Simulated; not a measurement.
Timings for CHBF2O: LDA, CCSD(T) and more

CHBF2O (SMILES O=CB(F)F) has 6 atoms, and is taken here as neutral and with spin multiplicity 1. A run at the CCSD(T)/def2-TZVPP level (169 basis functions) finished in 18 s, on 2 threads of an AMD EPYC 9R45 (Zen 5).

Neighbour distances: C–O 1.20 Å, B–F 1.31 Å, B–C 1.61 Å, C–H 1.11 Å. Single points, computed with an electronic-structure code. Hardware for each run: 2 threads of an AMD EPYC 9R45 (Zen 5).

Method     Basis                       Energy (hartree)  Correlation energy (hartree)  HOMO–LUMO gap (eV)  Dipole (D)  Wall time  Notes
LDA        def2-TZVPP (169 functions)  −336.27845        –                             2.17                –           0.50 s
BLYP-D4    def2-TZVPP (169 functions)  −338.67515        –                             2.41                –           0.70 s
B97M-V     def2-TZVPP (169 functions)  −338.62564        –                             3.09                –           2.4 s
r²SCAN-D4  def2-TZVPP (169 functions)  −338.55171        –                             2.83                1.69        1.4 s      also forces
HSE06-D4   def2-TZVPP (169 functions)  −338.34379        –                             4.28                –           1.0 s
PBE0-D4    def2-TZVPP (169 functions)  −338.35872        –                             5.08                –           0.85 s
ωB97X-V    def2-TZVPP (169 functions)  −338.59760        –                             9.98                –           2.2 s
PBE-QIDH   def2-TZVPP (169 functions)  −338.31202        –                             –                   –           1.7 s      5 frozen orbitals
MP2        def2-QZVPP (315 functions)  −338.19043        −1.04718                      –                   –           6.0 s      5 frozen orbitals
RPA@PBE    def2-TZVPP (169 functions)  −338.53624        −1.46593                      –                   –           1.6 s      5 frozen orbitals
CCSD(T)    def2-TZVPP (169 functions)  −338.13630        −1.00814                      –                   –           18 s       5 frozen orbitals

At the same numerical settings on the same kind of machine, PBE-QIDH/def2-TZVPP took about 0.71 times as long as B97M-V/def2-TZVPP, RPA@PBE/def2-TZVPP about 0.69 times and CCSD(T)/def2-TZVPP about 7.3 times. A ratio under one can come from fewer iterations or a quieter host. No ratio to B97M-V/def2-TZVPP is drawn for PBE0-D4/def2-TZVPP or MP2/def2-QZVPP, because of different settings or a very short run.

The CCSD(T)/def2-TZVPP run was launched with:
    dft run in.yaml --threads 2 --pin off --events-out ev --progress --plain --max-ram 4352MiB

Times are wall-clock times, each measured once on a shared host, where other jobs can slow it. The program was a development build of December 2026, and later builds may differ in speed. Unless noted, its times include a search for a lower state from other starts. The results hold for the settings shown, and need not be converged.
